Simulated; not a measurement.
What PBE and CCSD(T) cost for WS4

WS4 has 5 atoms, and is taken here as neutral and with spin multiplicity 1. A run at the CCSD(T)/def2-TZVPP level (224 basis functions) took 3.3 min, on 4 threads of an AMD EPYC 7R43 (Zen 3), building on an earlier run. Every run below took under five minutes.

Neighbour distances: W–S 2.32 Å, S–S 2.13 Å. Single points, run with an electronic-structure code. Settings: no search from other starts; core potential; started from an earlier run. Each one ran with 4 threads of an AMD EPYC 7R43 (Zen 3).

Method     Basis                       Energy (hartree)  Correlation energy (hartree)  HOMO–LUMO gap (eV)  Dipole (D)  Wall time  Notes
PBE-D4     def2-TZVP (188 functions)   −1659.37758       –                             0.29                0.48        2.7 s      also forces
r²SCAN-D4  def2-TZVP (188 functions)   −1659.91830       –                             0.59                –           5.5 s
HF         def2-TZVP (188 functions)   −1656.59075       –                             7.93                –           6.5 s
PBE0-D4    def2-TZVP (188 functions)   −1659.42416       –                             2.21                –           7.0 s
ωB97M-V    def2-TZVP (188 functions)   −1659.80093       –                             6.49                –           34 s
CCSD(T)    def2-TZVPP (224 functions)  −1657.83389       −1.23862                      –                   –           3.3 min    20 frozen orbitals

No ratio to PBE-D4/def2-TZVP is drawn for the higher levels, since the runs differ in settings. The T1 diagnostic reaches 0.058, so coupled cluster is less dependable here than usual.

The CCSD(T)/def2-TZVPP run was launched with:
    dft run in.yaml --threads 4 --pin off --events-out ev --progress --plain --max-ram 4787MiB

Times are wall-clock times, each measured once on a host shared with other jobs, which makes it rough. The program was a development build of December 2026, and later builds may differ in speed. The results hold for the settings shown, and need not be converged.
